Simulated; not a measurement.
# What PBE and HSE06 cost for AgO2F

The system is a crystal of composition AgO2F. A run at the HSE06 level (8 atoms, 4×4×4 k mesh) needed 6.0 min, on 4 threads of an Intel Xeon at 2.5 GHz (Skylake/Cascade Lake). Every run below took under ten minutes.

Cell: 8 atoms, space group C222_1, edges of 4.550, 4.550 and 4.889 Å, angles of 90°, 90° and 83.9°, 12.58 Å³ per atom. Single points with forces, stress and bands on a path, run with an electronic-structure code. Settings: no spin polarisation. Each run used 4 threads of an Intel Xeon at 2.5 GHz (Skylake/Cascade Lake).

| Method | Basis | k mesh | Gap (eV) | Pressure (GPa) | Largest force (eV/Å) | Wall time | Notes |
| --- | --- | --- | --- | --- | --- | --- | --- |
| PBE | PAW, 420 eV | 6×6×6 | none | 6.5 | 0.272 | 21 s |  |
| r²SCAN | PAW, 500 eV | 6×6×6 | none | 1.4 | 0.062 | 26 s |  |
| HSE06 | PAW, 420 eV | 4×4×4 | 0.38 | 0.3 | 0.930 | 6.0 min | also fields on a grid |

No ratio to PBE is drawn for r²SCAN or HSE06, since the runs differ in settings.

Starting cell: 8 atoms, space group C222_1, edges of 4.851, 4.851 and 4.728 Å, angles of 90°, 90° and 88.9°, 13.91 Å³ per atom. Relaxation of cell and atoms, run with an electronic-structure code. Settings: plane waves to 500 eV with PAW; a 6×6×6 k mesh; no spin polarisation. r²SCAN+rVV10 took 4.1 min on 4 threads of an Intel Xeon at 2.5 GHz (Skylake/Cascade Lake). Result: relaxed volume 12.58 Å³/atom, no gap.

The HSE06 run was launched with `dft run input.yaml --threads 4 --pin off --max-ram 5529MiB --backend cpu --events-out ev --progress --plain --runs-dir out`.

Each time is the wall time of a single run on a shared host, where other jobs can slow it. The program was a development build of December 2026, and later builds may differ in speed. Gaps are read on the k mesh, which can miss the band edges. Results belong to these settings; their convergence is not shown here.
